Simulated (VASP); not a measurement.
# RaAl3: results and run times by method

The system is a crystal of composition RaAl3. A run at the HSE06 level (4 atoms, 4×4×4 k mesh) needed 6.9 min in VASP, with 1 MPI rank on an AMD EPYC (Zen 5). Every run below took under ten minutes.

Cell: 4 atoms, space group Pm-3m, edges of 4.831 Å, angles of 90°, 28.19 Å³ per atom. Single points, run with VASP 6.6.1. Settings: no spin polarisation.
- PBE (plane waves to 500 eV with PAW (Al, Ra_sv); 8×8×8 mesh; also fields on a grid): 28 s with 1 MPI rank on an Intel Xeon Platinum 8488C (Sapphire Rapids); no gap, pressure 0.0 GPa
- r²SCAN (plane waves to 550 eV with PAW (Al, Ra_sv); 8×8×8 mesh): 2.6 min with 1 MPI rank on an AMD EPYC (Zen 5); no gap, pressure 0.4 GPa
- HSE06 (plane waves to 400 eV with PAW (Al, Ra_sv); 4×4×4 mesh): 6.9 min with 1 MPI rank on an AMD EPYC (Zen 5); no gap, pressure −0.3 GPa

No ratio to PBE is drawn for r²SCAN or HSE06, since the runs differ in hardware and settings. The times of r²SCAN and HSE06 include a first step with PBE, which took 34 s and 6.9 s.

Each step of the HSE06 run was launched with `mpirun -np 1 vasp_std > vasp.out`.

Each time is the wall time of a single run on a shared host, where other jobs can slow it. The results hold for the settings shown, and need not be converged.
